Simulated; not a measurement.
# What PBEsol and r²SCAN cost for Al48As47

The system is a supercell of composition Al48As47 with a charge of +2 per cell. A run at the r²SCAN level (95 atoms, 1×1×1 shifted k mesh) took 16 s, on one NVIDIA H100 GPU and 11 threads of an AMD EPYC 7R13 (Zen 3). Every run below took under a minute.

Cell: 95 atoms, edges of 12.012, 13.871 and 13.158 Å, angles of 90°, 23.08 Å³ per atom. Single point with forces, populations and analysis of states, computed with an electronic-structure code. Settings: plane waves to 500 eV with PAW; a 1×1×1 shifted k mesh; spin-polarised; symmetry off. r²SCAN took 16 s on one NVIDIA H100 GPU and 11 threads of an AMD EPYC 7R13 (Zen 3). Result: gap 0.05 eV, largest force 0.147 eV/Å, net moment 0.83 μB.

Starting cell: 95 atoms, edges of 12.012, 13.871 and 13.158 Å, angles of 90°, 23.08 Å³ per atom. Its atoms' positions may differ from those above. Relaxation of the atoms, computed with an electronic-structure code. Further output: populations. Settings: plane waves to 420 eV with PAW; a 1×1×1 shifted k mesh; spin-polarised; symmetry off. PBEsol took 11 s on one NVIDIA H100 GPU and 11 threads of an AMD EPYC 7R13 (Zen 3). Result: no gap.

The r²SCAN run was launched with `dft run in.yaml --threads 11 --pin off --max-ram 161500MiB --runs-dir r --events-out ev --progress --plain --backend cuda --devices 0, --max-vram 75GiB`.

Each time is the wall time of a single run on a host shared with other jobs, which makes it rough. Other jobs may have used the GPU too. The program was a development build of December 2026, and later builds may differ in speed. With spin, its times can include a search for a lower state. Gaps lie between the cell's highest filled and lowest empty level on the k mesh. The 1×1×1 mesh is coarse, and a denser one would cost more. Some runs may not have reached the lowest state. Results belong to these settings; their convergence is not shown here.
